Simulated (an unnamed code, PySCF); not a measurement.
# How long does ωB97X-D take for C3H4N2OS?

C3H4N2OS (SMILES CSc1ncon1) has 11 atoms, and is taken here as neutral and with spin multiplicity 1. A TDDFT calculation at the ωB97X-D/def2-SVPD level (182 basis functions) took 77 s in PySCF, on 1 thread of an Intel Xeon at 2.5 GHz.

Neighbour distances include: C–S 1.72 to 1.82 Å, N–O 1.37 Å, C–O 1.33 Å, C–N 1.29 to 1.37 Å. Single points, run with the unnamed code. Each run used 2 threads of an Intel Xeon at 2.7 GHz.

| Method | Basis | Energy (hartree) | Notes |
| --- | --- | --- | --- |
| r²SCAN-D4 | def2-SVP (122 functions) | −699.05574 | no search from other starts |
| HF | STO-3G (43 functions) | −689.02084 |  |

Another geometry was used too. Neighbour distances include: C–S 1.70 to 1.93 Å, N–O 1.28 Å, C–O 1.40 Å, C–N 1.30 to 1.37 Å. TDDFT calculation with polarisability and fields on a grid, computed with PySCF 2.14.0 (with in-house routines). Settings: def2-SVPD (182 functions); density fitting. ωB97X-D (5 singlets and 2 triplets) took 77 s on 1 thread of an Intel Xeon at 2.5 GHz. Result: lowest singlet excitation 5.04 eV, HOMO–LUMO gap 9.06 eV.

The r²SCAN-D4/def2-SVP run was launched with `dft run input.yaml --threads 2 --pin off --max-ram 4350MiB --events-out events.jsonl --progress --plain --runs-dir runs`.

Each time is the wall time of a single run on a shared host, where other jobs can slow it. The results hold for the settings shown, and need not be converged.
